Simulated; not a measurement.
# C4H13BO: results and run times by method

C4H13BO has 19 atoms, and is taken here with a charge of +1 and with spin multiplicity 2. A run at the B2PLYP/cc-pVTZ-DK level (362 basis functions) took 74 s, on 4 threads of an Arm Neoverse V1.

Neighbour distances include: C–O 1.42 Å, B–O 1.72 Å, B–C 1.60 Å, C–H 1.09 to 1.10 Å. Single point, run with an electronic-structure code. Settings: aug-pcseg-2 (575 functions); unrestricted. HF took 4.1 min on 4 threads of an Arm Neoverse V1. Result: energy −258.31676 hartree.

Another geometry was used too. Neighbour distances include: C–O 1.38 to 1.46 Å, B–O 1.71 Å, B–C 1.60 to 1.65 Å, C–H 1.05 to 1.15 Å. The geometry need not be a minimum. Single point with forces, computed with an electronic-structure code. Settings: cc-pVTZ-DK (362 functions); unrestricted; density fitting; scalar-relativistic. B2PLYP (6 frozen orbitals) took 74 s on 4 threads of an Arm Neoverse V1. Result: energy −259.92472 hartree.

The B2PLYP/cc-pVTZ-DK run was launched with `dft run in.yaml --threads 4 --pin off --events-out ev --progress --plain --max-ram 11315MiB`.

Times are wall-clock times, each measured once on a host shared with other jobs, which makes it rough. The times of the program are those of a development build of December 2026. Unless noted, its times include a search for a lower state from other starts. Results belong to these settings; their convergence is not shown here.
